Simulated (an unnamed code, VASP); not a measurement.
# The cost of calculations on MgCu2Br4

The system is a crystal of composition MgCu2Br4. A relaxation of cell and atoms at the r²SCAN+rVV10 level (7 atoms, 4×4×4 k mesh) finished in 79 min in VASP, with 1 MPI rank on an AMD EPYC (Zen 5).

Starting cell: 7 atoms, space group P-42m, edges of 5.641, 5.641 and 5.546 Å, angles of 90°, 25.21 Å³ per atom. Relaxation of cell and atoms, computed with VASP 6.6.1. Settings: plane waves to 660 eV with PAW (Br, Cu, Mg); a 4×4×4 k mesh; no spin polarisation. r²SCAN+rVV10 took 79 min with 1 MPI rank on an AMD EPYC (Zen 5). Result: relaxed volume 25.38 Å³/atom, gap 1.88 eV.

The time of r²SCAN+rVV10 includes a first relaxation with PBE, which took 14 min.

Starting cell: 7 atoms, space group P-42m, edges of 5.907, 5.907 and 6.093 Å, angles of 90°, 30.37 Å³ per atom. Relaxation of cell and atoms, run with the unnamed code. Settings: plane waves to 420 eV with PAW; a 4×4×4 k mesh; no spin polarisation; PBEsol. Result: relaxed volume 25.21 Å³/atom, gap 1.40 eV.

Each step of the r²SCAN+rVV10 run was launched with `mpirun -np 1 vasp_std > vasp.out`.

Each time is the wall time of a single run on a shared host, where other jobs can slow it. Gaps are read on the k mesh, which can miss the band edges. Results belong to these settings; their convergence is not shown here.
